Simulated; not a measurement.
# How long does HSE06 take for Ge3C3N8?

The system is a crystal of composition Ge3C3N8. A run at the HSE06 level (14 atoms, 3×3×6 k mesh) took 94 s, on one NVIDIA H100 GPU and 2 threads of an AMD EPYC 7R13 (Zen 3). Every run below took under five minutes.

Cell: 14 atoms, space group P-6, edges of 7.213, 7.213 and 2.767 Å, angles of 90°, 90° and 120°, 8.91 Å³ per atom. Single points with forces, stress and bands on a path, computed with an electronic-structure code. Settings: no spin polarisation. Hardware for each run: one NVIDIA H100 GPU and 2 threads of an AMD EPYC 7R13 (Zen 3).
- PBE (plane waves to 420 eV with PAW; 6×6×10 mesh): 23 s; gap 1.84 eV, pressure 6.4 GPa, largest force 0.441 eV/Å
- r²SCAN (plane waves to 500 eV with PAW; 6×6×10 mesh; also fields on a grid): 19 s; gap 2.16 eV, pressure 0.0 GPa, largest force 0.002 eV/Å
- HSE06 (plane waves to 420 eV with PAW; 3×3×6 mesh): 94 s; gap 3.26 eV, pressure −3.2 GPa, largest force 0.315 eV/Å
- PBE0 (plane waves to 420 eV with PAW; 3×3×6 mesh; also fields on a grid): 78 s; gap 4.02 eV, pressure −3.3 GPa, largest force 0.322 eV/Å

No ratio to PBE is drawn for r²SCAN, HSE06 or PBE0, since the runs differ in settings.

Starting cell: 14 atoms, space group P-6, edges of 7.259, 7.259 and 2.790 Å, angles of 90°, 90° and 120°, 9.09 Å³ per atom. Relaxation of cell and atoms, computed with an electronic-structure code. Further output: fields on a grid. Settings: plane waves to 500 eV with PAW; a 6×6×8 k mesh; no spin polarisation. r²SCAN took 56 s on one NVIDIA H100 GPU and 2 threads of an AMD EPYC 7R13 (Zen 3). Result: relaxed volume 8.91 Å³/atom, gap 2.16 eV.

Each time is the wall time of a single run on a shared host, where other jobs can slow it. Other jobs may have used the GPU too. The program was a development build of December 2026, and later builds may differ in speed. Gaps are read on the k mesh, which can miss the band edges. Results belong to these settings; their convergence is not shown here.
